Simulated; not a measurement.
# C4F at 2 levels of theory: results, times and hardware

C4F (SMILES [C]=C1[C]=C1F) has 5 atoms, and is taken here as neutral and with spin multiplicity 2. A run at the r²SCAN-D4/def2-SVP level (70 basis functions) finished in 1.6 s, on 1 thread of an AMD EPYC 9R45 (Zen 5). Every run below took under ten seconds.

Neighbour distances: C–F 1.29 Å, C–C 1.28 to 1.52 Å. Single points, computed with an electronic-structure code. Settings: unrestricted. Each run used 1 thread of an AMD EPYC 9R45 (Zen 5).

| Method | Basis | Energy (hartree) | Wall time | Notes |
| --- | --- | --- | --- | --- |
| r²SCAN-D4 | def2-SVP (70 functions) | −251.61373 | 1.6 s | no search from other starts |
| HF | STO-3G (25 functions) | −247.29060 | 0.32 s |  |

No ratio is drawn from the two times, since the runs differ in settings.

The r²SCAN-D4/def2-SVP run was launched with `dft run input.yaml --threads 1 --pin off --max-ram 2610MiB --events-out events.jsonl --progress --plain --runs-dir runs`.

Each time is the wall time of a single run on a host shared with other jobs, which makes it rough. The program was a development build of December 2026, and later builds may differ in speed. Unless noted, its times include a search for a lower state from other starts. Results belong to these settings; their convergence is not shown here.
